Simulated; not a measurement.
# What LDA and CCSD(T) cost for C3H6GeO

C3H6GeO (SMILES CC1=[C]([GeH3])O1) has 11 atoms, and is taken here as neutral and with spin multiplicity 1. A run at the CCSD(T)/def2-TZVPP level (256 basis functions) took 5.0 min, on 4 threads of an Arm Neoverse V2. Every run below took under ten minutes.

Neighbour distances include: Ge–C 1.91 Å, C–O 1.31 to 1.77 Å, C–C 1.31 to 1.47 Å, Ge–H 1.53 to 1.54 Å. Single points, run with an electronic-structure code. Each run used 4 threads of an Arm Neoverse V2.

| Method | Basis | Energy (hartree) | Correlation energy (hartree) | HOMO–LUMO gap (eV) | Dipole (D) | Wall time | Notes |
| --- | --- | --- | --- | --- | --- | --- | --- |
| LDA | def2-TZVPP (256 functions) | −2265.30062 | – | 2.52 | – | 1.4 s |  |
| revPBE-D4 | def2-TZVPP (256 functions) | −2269.91296 | – | 2.67 | – | 2.2 s |  |
| B97M-V | def2-TZVPP (256 functions) | −2269.69748 | – | 3.31 | – | 11 s |  |
| r²SCAN-D4 | def2-TZVPP (256 functions) | −2269.98424 | – | 3.09 | 2.54 | 6.0 s | also forces |
| CAM-B3LYP-D4 | def2-TZVPP (256 functions) | −2270.12835 | – | 7.52 | – | 4.4 s |  |
| HSE06-D4 | def2-TZVPP (256 functions) | −2269.60397 | – | 4.20 | – | 3.8 s |  |
| PBE0-D4 | def2-TZVPP (256 functions) | −2269.61412 | – | 4.99 | – | 3.6 s |  |
| PBE-QIDH | def2-TZVPP (256 functions) | −2269.24700 | – | – | – | 8.0 s | 13 frozen orbitals |
| MP2 | def2-QZVPP (497 functions) | −2268.59894 | −1.29223 | – | – | 36 s | 13 frozen orbitals |
| RPA@PBE | def2-TZVPP (256 functions) | −2268.75348 | −1.57858 | – | – | 6.5 s | 13 frozen orbitals |
| CCSD(T) | def2-TZVPP (256 functions) | −2268.31125 | −1.05539 | – | – | 5.0 min | 13 frozen orbitals |

At the same numerical settings on the same kind of machine, PBE-QIDH/def2-TZVPP took about 5.9 times as long as LDA/def2-TZVPP, RPA@PBE/def2-TZVPP about 4.8 times and CCSD(T)/def2-TZVPP about 220 times. No ratio to LDA/def2-TZVPP is drawn for r²SCAN-D4/def2-TZVPP or MP2/def2-QZVPP, since the runs differ in settings.

The CCSD(T)/def2-TZVPP run was launched with `dft run in.yaml --threads 4 --pin off --events-out ev --progress --plain --max-ram 10444MiB`.

Times are wall-clock times, each measured once on a shared host, where other jobs can slow it. The program was a development build of December 2026, and later builds may differ in speed. Unless noted, its times include a search for a lower state from other starts. The results hold for the settings shown, and need not be converged.
